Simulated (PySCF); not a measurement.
# C4H6BrFO: results and run times by method

C4H6BrFO (SMILES COC=C(Br)CF) has 13 atoms, and is taken here as neutral and with spin multiplicity 1. An NMR calculation at the BHandHLYP/def2-SVP level (146 basis functions) took 27 s in PySCF, on 1 thread of an Arm Neoverse N1. Every run below took under five minutes.

Neighbour distances include: C–Br 1.90 Å, C–F 1.38 Å, C–O 1.35 to 1.41 Å, C–C 1.33 to 1.49 Å. NMR calculations with field gradients, computed with PySCF 2.14.0 (with in-house routines). Settings: density fitting. Each run used 1 thread of an Arm Neoverse N1.
- BHandHLYP (def2-SVP, 146 functions; continuum solvent, benzene): 27 s; mean C shielding 95.6 ppm, mean H shielding 27.31 ppm, HOMO–LUMO gap 8.65 eV
- mPW1PW91 (ANO-RCC-VDZP, 141 functions; also fields on a grid): 70 s; mean C shielding 86.6 ppm, mean H shielding 27.11 ppm, HOMO–LUMO gap 6.41 eV

No ratio is drawn from the two times, since the runs differ in settings.

Each time is the wall time of a single run on a host shared with other jobs, which makes it rough. The results hold for the settings shown, and need not be converged.
